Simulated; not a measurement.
# The cost of calculations on C5H4O3

C5H4O3 (SMILES CC1=CC(=O)OC1=O) has 12 atoms, and is taken here as neutral and with spin multiplicity 3, which need not be its ground state. A run at the r²SCAN0-D3(BJ)/x2c-TZVPPall level (304 basis functions) finished in 17 s, on one NVIDIA H100 GPU and 2 threads of an AMD EPYC 7R13 (Zen 3). Every run below took under a minute.

Neighbour distances: C–O 1.19 to 1.39 Å, C–C 1.33 to 1.49 Å, C–H 1.08 to 1.09 Å. Single point with forces, run with an electronic-structure code. Settings: x2c-TZVPPall (304 functions); restricted open-shell. r²SCAN0-D3(BJ) took 17 s on one NVIDIA H100 GPU and 2 threads of an AMD EPYC 7R13 (Zen 3). Result: energy −418.61847 hartree, dipole 5.71 D.

Another geometry was used too. Neighbour distances: C–O 1.19 to 1.38 Å, C–C 1.34 to 1.50 Å, C–H 1.07 to 1.09 Å. Single point, computed with an electronic-structure code. Settings: def2-SVP (132 functions); unrestricted; no search from other starts. r²SCAN-D4 took 3.3 s on 2 threads of an Intel Xeon 6975P-C (Granite Rapids). Result: energy −417.97579 hartree.

The r²SCAN0-D3(BJ)/x2c-TZVPPall run was launched with `dft run in.yaml --threads 2 --pin off --events-out ev --progress --plain --max-ram 32768MiB --backend cuda --devices 0, --max-vram 18GiB`.

Times are wall-clock times, each measured once on a host shared with other jobs, which makes it rough. Other jobs may have used the GPU too. The program was a development build of December 2026, and later builds may differ in speed. Unless noted, its times include a search for a lower state from other starts. The results hold for the settings shown, and need not be converged.
